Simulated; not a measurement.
# What PBE and PBE0 cost for HfSi5

HfSi5 has 6 atoms, and is taken here with a charge of +1 and with spin multiplicity 2. A run at the PBE0-D4/def2-TZVP level (225 basis functions) took 15 s, on 4 threads of an Arm Neoverse V2. Every run below took under a minute.

Neighbour distances: Hf–Si 2.51 to 2.64 Å, Si–Si 2.38 to 2.52 Å. Single points, run with an electronic-structure code. Settings: def2-TZVP (225 functions); unrestricted; no search from other starts; core potential. Hardware for each run: 4 threads of an Arm Neoverse V2.

| Method | Energy (hartree) | Wall time | Notes |
| --- | --- | --- | --- |
| PBE-D4 | −1494.56387 | 6.5 s | started from an earlier run |
| r²SCAN-D4 | −1495.12788 | 20 s | started from an earlier run |
| PBE0-D4 | −1494.63036 | 15 s |  |

No ratio to PBE-D4 is drawn for r²SCAN-D4 or PBE0-D4, because of different settings or a start from an earlier run.

The PBE0-D4 run was launched with `dft run in.yaml --threads 4 --pin off --events-out ev --progress --plain --max-ram 4787MiB`.

Each time is the wall time of a single run on a host shared with other jobs, which makes it rough. The program was a development build of December 2026, and later builds may differ in speed. Results belong to these settings; their convergence is not shown here.
